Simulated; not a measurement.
# Timings for C4H9FOS: r²SCAN, CCSD(T) and more

C4H9FOS (SMILES CS(=O)CCCF) has 16 atoms, and is taken here as neutral and with spin multiplicity 1. A run at the CCSD(T)/def2-SVP level (147 basis functions) needed 32 s, on 4 threads of an Arm Neoverse V2.

Neighbour distances include: S–O 1.51 Å, C–S 1.82 to 1.84 Å, C–F 1.38 Å, C–C 1.51 Å. Single points, computed with an electronic-structure code. Each run used 4 threads of an Arm Neoverse V2.
- MP2 (def2-TZVPP, 354 functions; 11 frozen orbitals): 8.4 s; energy −730.01396 hartree, correlation energy −1.36706 hartree
- CCSD(T) (def2-SVP, 147 functions; 11 frozen orbitals): 32 s; energy −729.26490 hartree, correlation energy −1.17728 hartree

No cost ratio is given, since the runs differ in settings.

Another geometry was used too. Neighbour distances include: S–O 1.46 Å, C–S 1.85 to 1.87 Å, C–F 1.38 Å, C–C 1.52 Å. Single point, run with an electronic-structure code. Settings: def2-SVP (147 functions); no search from other starts. r²SCAN-D4 took 1.8 s on 4 threads of an Arm Neoverse V2. Result: energy −730.46424 hartree.

The CCSD(T)/def2-SVP run was launched with `dft run input.yaml --threads 4 --pin off --max-ram 7830MiB --events-out events.jsonl --progress --plain --runs-dir runs`.

Each time is the wall time of a single run on a shared host, where other jobs can slow it. The times of the program are those of a development build of December 2026. Unless noted, its times include a search for a lower state from other starts. Results belong to these settings; their convergence is not shown here.
